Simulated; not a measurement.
# What HF and r²SCAN cost for NbN3H6S

NbN3H6S has 11 atoms, and is taken here as neutral and with spin multiplicity 1. A run at the r²SCAN-D4/def2-SVP level (121 basis functions) took 31 s, on 2 threads of an Arm Neoverse V1. Every run below took under a minute.

Neighbour distances: Nb–S 2.96 Å, N–S 1.74 to 1.96 Å, N–H 1.01 to 1.02 Å. Single points, run with an electronic-structure code. Each run used 2 threads of an Arm Neoverse V1.
- r²SCAN-D4 (def2-SVP, 121 functions; no search from other starts; core potential): 31 s; energy −622.37800 hartree, HOMO–LUMO gap 0.12 eV
- HF (STO-3G, 57 functions): 7.8 s; energy −4273.47390 hartree

No ratio is drawn from the two times, since the runs differ in settings.

The r²SCAN-D4/def2-SVP run was launched with `dft run input.yaml --threads 2 --pin off --max-ram 5220MiB --events-out events.jsonl --progress --plain --runs-dir runs`.

Each time is the wall time of a single run on a host shared with other jobs, which makes it rough. The times of the program are those of a development build of December 2026. Unless noted, its times include a search for a lower state from other starts. The results hold for the settings shown, and need not be converged.
